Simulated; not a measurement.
# The cost of calculations on B2S

B2S has 3 atoms, and is taken here as neutral and with spin multiplicity 3, which need not be its ground state. A run at the B2PLYP/def2-QZVPP level (184 basis functions) finished in 30 s, on 1 thread of an Arm Neoverse V2. Every run below took under five minutes.

Neighbour distances: B–S 1.84 Å. Single points, computed with an electronic-structure code. Settings: def2-QZVPP (184 functions); unrestricted. Each run used 1 thread of an Arm Neoverse V2.

| Method | Energy (hartree) | Wall time | Notes |
| --- | --- | --- | --- |
| BLYP | −447.67852 | 46 s |  |
| PBE | −447.44088 | 40 s |  |
| B97M-V | −447.60965 | 2.2 min |  |
| r²SCAN | −447.63241 | 1.8 min |  |
| HF | −446.74634 | 19 s |  |
| B3LYP | −447.70875 | 25 s |  |
| PBE0 | −447.47452 | 24 s |  |
| ωB97M-V | −447.63926 | 58 s |  |
| B2PLYP | −447.51194 | 30 s | 7 frozen orbitals |

No ratio to PBE is drawn for the higher levels, because of searches for a lower state. ⟨S²⟩ of the unrestricted determinant reaches 2.42, against 2.00 for a pure spin state.

The B2PLYP run was launched with `dft run in.yaml --threads 1 --pin off --events-out ev --progress --plain --max-ram 2393MiB`.

Each time is the wall time of a single run on a shared host, where other jobs can slow it. The times of the program are those of a development build of December 2026. Unless noted, its times include a search for a lower state from other starts. The results hold for the settings shown, and need not be converged.
